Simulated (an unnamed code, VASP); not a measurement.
# How long does HSE06 take for Pb4Sn6Te10?

The system is an interface cell of composition Pb4Sn6Te10. A run at the HSE06 level (20 atoms, 4×4×1 k mesh) needed 38 s in the unnamed code, on one NVIDIA GB300 GPU and 8 threads of an Arm Neoverse V2.

Cell: 20 atoms, edges of 4.444, 4.444 and 31.801 Å, angles of 90°. Single point with forces, populations and analysis of states, run with the unnamed code. Settings: plane waves to 420 eV with PAW; a 4×4×1 k mesh; no spin polarisation. HSE06 took 38 s on one NVIDIA GB300 GPU and 8 threads of an Arm Neoverse V2. Result: gap 0.73 eV, largest force 0.021 eV/Å.

The cell is the same as above. Single point with forces and stress, computed with VASP 6.6.1. Settings: plane waves to 400 eV with PAW (Pb_d, Sn_d, Te); a 6×6×1 k mesh; no spin polarisation; PBEsol, with 1 MPI rank on an AMD EPYC (Zen 5). Result: gap 0.45 eV, largest force 0.006 eV/Å.

The HSE06 run was launched with `dft run in.yaml --threads 8 --pin off --max-ram 118750MiB --runs-dir r --events-out ev --progress --plain --backend cuda --devices 0,`.

Times are wall-clock times, each measured once on a shared host, where other jobs can slow it. Other jobs may have used the GPU too. The times of the unnamed code are those of a development build of December 2026. Gaps lie between the cell's highest filled and lowest empty level on the k mesh. Results belong to these settings; their convergence is not shown here.
